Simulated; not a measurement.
# The cost of calculations on SnHSCl2F

SnHSCl2F has 6 atoms, and is taken here with a charge of +1 and with spin multiplicity 2. A run at the MP2/ANO-RCC-VTZP level (214 basis functions) took 20 s, on 4 threads of an Intel Xeon 6975P-C (Granite Rapids).

Neighbour distances: Sn–Cl 2.29 Å, Sn–S 2.36 Å, Sn–F 1.90 Å, S–H 1.35 Å. Single point, run with an electronic-structure code. Settings: ANO-RCC-VTZP (214 functions); unrestricted. MP2 (34 frozen orbitals) took 20 s on 4 threads of an Intel Xeon 6975P-C (Granite Rapids). Result: energy −7595.46107 hartree, correlation energy −1.27890 hartree.

Another geometry was used too. Neighbour distances: Sn–Cl 2.30 to 2.34 Å, Sn–S 2.47 Å, Sn–F 1.93 Å, S–H 1.47 Å. The geometry need not be a minimum. Single point, run with an electronic-structure code. Settings: def2-mTZVP (124 functions); unrestricted; core potential. BHLYP-D3(BJ)-ATM took 2.1 s on 4 threads of an Intel Xeon 6975P-C (Granite Rapids). Result: energy −1633.05246 hartree.

The MP2/ANO-RCC-VTZP run was launched with `dft run in.yaml --threads 4 --pin off --events-out ev --progress --plain --max-ram 10444MiB`.

Each time is the wall time of a single run on a host shared with other jobs, which makes it rough. The program was a development build of December 2026, and later builds may differ in speed. Unless noted, its times include a search for a lower state from other starts. The results hold for the settings shown, and need not be converged.
